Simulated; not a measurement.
Be13: results and run times by method

Be13 has 13 atoms, and is taken here with a charge of −1 and with spin multiplicity 2. A run at the MP2/def2-TZVPD level (286 basis functions) needed 23 s, on 4 threads of an Arm Neoverse V2, building on an earlier run. Every run below took under five minutes.

Neighbour distances: Be–Be 2.01 to 2.35 Å. Single points, computed with an electronic-structure code. Settings: unrestricted; no search from other starts. Each run used 4 threads of an Arm Neoverse V2.

Method  Basis                       Energy (hartree)  Correlation energy (hartree)  Wall time  Notes
BLYP    def2-TZVPD (286 functions)  −191.51464        –                             15 s       started from an earlier run
PBE     def2-TZVPD (286 functions)  −191.30864        –                             15 s       started from an earlier run; also forces
r²SCAN  def2-TZVPD (286 functions)  −191.57496        –                             32 s       started from an earlier run
HF      STO-3G (65 functions)       −187.43505        –                             0.90 s
BHLYP   def2-TZVPD (286 functions)  −191.51269        –                             68 s       started from an earlier run
PBE0    def2-TZVPD (286 functions)  −191.36162        –                             32 s       started from an earlier run
B2PLYP  def2-TZVPD (286 functions)  −191.48229        –                             51 s       no frozen orbitals; started from an earlier run
MP2     def2-TZVPD (286 functions)  −191.12621        −1.07240                      23 s       no frozen orbitals; started from an earlier run

No ratio to PBE/def2-TZVPD is drawn for the higher levels, since the runs differ in settings. The highest filled level lies above zero in at least one run, where the extra charge is then held only by the finite basis. ⟨S²⟩ of the unrestricted determinant reaches 1.39, against 0.75 for a pure spin state.

The MP2/def2-TZVPD run was launched with:
    dft run in.yaml --threads 4 --pin off --events-out ev --progress --plain --max-ram 4787MiB

Each time is the wall time of a single run on a host shared with other jobs, which makes it rough. The program was a development build of December 2026, and later builds may differ in speed. The results hold for the settings shown, and need not be converged.
